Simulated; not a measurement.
# The cost of calculations on K2PtCl4

The system is a crystal of composition K2PtCl4. A relaxation of cell and atoms at the r²SCAN+rVV10 level (7 atoms, 6×6×6 k mesh) took 79 s, on 4 threads of an Arm Neoverse V1.

Starting cell: 7 atoms, space group I-42m, edges of 6.183 Å, angles of 111°, 111° and 106.5°, 25.94 Å³ per atom. Relaxation of cell and atoms, computed with an electronic-structure code. Settings: plane waves to 500 eV with PAW; a 6×6×6 k mesh; no spin polarisation. r²SCAN+rVV10 took 79 s on 4 threads of an Arm Neoverse V1. Result: relaxed volume 25.32 Å³/atom, no gap.

Starting cell: 7 atoms, space group P1, edges of 6.206, 6.198 and 6.137 Å, angles of 109.8°, 112.3° and 107°, 25.69 Å³ per atom. Relaxation of cell and atoms, run with an electronic-structure code. Further output: fields on a grid. Settings: plane waves to 420 eV with PAW; a 4×4×4 k mesh; no spin polarisation. PBEsol took 3.6 min on 4 threads of an Arm Neoverse V1. Result: relaxed volume 32.32 Å³/atom, gap 2.32 eV.

The r²SCAN+rVV10 run was launched with `dft run input.yaml --threads 4 --pin off --max-ram 4608MiB --backend cpu --events-out ev --progress --plain --runs-dir out`.

Times are wall-clock times, each measured once on a host shared with other jobs, which makes it rough. The times of the program are those of a development build of December 2026. Gaps are read on the k mesh, which can miss the band edges. The results hold for the settings shown, and need not be converged.
